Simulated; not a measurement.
# Timings for TlSbTe2: PBE, HSE06 and more

The system is a crystal of composition TlSbTe2. A run at the HSE06 level (4 atoms, 4×4×4 k mesh) needed 67 s, on one NVIDIA H100 GPU and 2 threads of an AMD EPYC 7R13 (Zen 3). Every run below took under ten minutes.

Cell: 4 atoms, space group R-3m, edges of 8.193 Å, angles of 31.5°, 33.23 Å³ per atom. Single points with forces, stress and bands on a path, run with an electronic-structure code. Settings: no spin polarisation.
- PBE (plane waves to 420 eV with PAW; 6×6×6 mesh): 5.3 s on 2 threads of an AMD EPYC 7R13 (Zen 3); gap 0.06 eV, pressure 1.5 GPa, largest force 0.011 eV/Å
- r²SCAN (plane waves to 500 eV with PAW; 6×6×6 mesh): 8.4 s on 2 threads of an AMD EPYC 7R13 (Zen 3); gap 0.21 eV, pressure 0.9 GPa, largest force 0.020 eV/Å
- HSE06 (plane waves to 420 eV with PAW; 4×4×4 mesh): 67 s on one NVIDIA H100 GPU and 2 threads of an AMD EPYC 7R13 (Zen 3); gap 0.30 eV, pressure 0.3 GPa, largest force 0.191 eV/Å

No ratio to PBE is drawn for r²SCAN or HSE06, since the runs differ in hardware or settings.

Starting cell: 4 atoms, space group R-3m, edges of 8.338 Å, angles of 31.3°, 34.77 Å³ per atom. Relaxations of cell and atoms, computed with an electronic-structure code. Settings: a 6×6×6 k mesh; no spin polarisation. Each run used 2 threads of an Intel Xeon at 2.7 GHz.
- LDA (plane waves to 420 eV with PAW): 39 s; relaxed volume 31.29 Å³/atom, gap 0.16 eV
- r²SCAN (plane waves to 500 eV with PAW): 77 s; relaxed volume 34.18 Å³/atom, gap 0.31 eV

No cost ratio is given, since the runs differ in settings.

Starting cell: 4 atoms, space group R-3m, edges of 8.314 Å, angles of 31.2°, 34.18 Å³ per atom. Relaxation of cell and atoms, run with an electronic-structure code. Settings: plane waves to 420 eV with PAW; a 4×4×4 k mesh; no spin polarisation. HSE06 took 5.4 min on 2 threads of an Intel Xeon Platinum 8488C (Sapphire Rapids). Result: relaxed volume 33.77 Å³/atom, gap 0.42 eV.

The HSE06 (relaxation) run was launched with `dft run input.yaml --threads 2 --pin off --max-ram 2211MiB --backend cpu --events-out ev --progress --plain --runs-dir out`.

Each time is the wall time of a single run on a host shared with other jobs, which makes it rough. Other jobs may have used the GPU too. The program was a development build of December 2026, and later builds may differ in speed. Gaps are read on the k mesh, which can miss the band edges. The results hold for the settings shown, and need not be converged.
